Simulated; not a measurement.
The cost of calculations on Ag2I2

Ag2I2 has 4 atoms, and is taken here with a charge of +1 and with spin multiplicity 2. A run at the CCSD(T)/def2-SVP level (114 basis functions) finished in 4.0 min, on 4 threads of an Arm Neoverse N1, building on an earlier run. Every run below took under five minutes.

Neighbour distances: Ag–I 2.77 Å, Ag–Ag 2.82 Å. Single points, computed with an electronic-structure code. Settings: unrestricted; no search from other starts; core potential; started from an earlier run. Each run used 4 threads of an Arm Neoverse N1.

Method     Basis                      Energy (hartree)  Correlation energy (hartree)  Wall time  Notes
PBE-D4     def2-TZVP (180 functions)  −889.25083        –                             20 s
r²SCAN-D4  def2-TZVP (180 functions)  −889.57559        –                             59 s
PBE0-D4    def2-TZVP (180 functions)  −889.25957        –                             33 s
CCSD(T)    def2-SVP (114 functions)   −886.24848        −0.92104                      4.0 min    8 frozen orbitals

No ratio to PBE-D4/def2-TZVP is drawn for r²SCAN-D4/def2-TZVP, PBE0-D4/def2-TZVP or CCSD(T)/def2-SVP, because of different settings or a start from an earlier run.

The CCSD(T)/def2-SVP run was launched with:
    dft run in.yaml --threads 4 --pin off --events-out ev --progress --plain --max-ram 3916MiB

Times are wall-clock times, each measured once on a host shared with other jobs, which makes it rough. The times of the program are those of a development build of December 2026. Results belong to these settings; their convergence is not shown here.
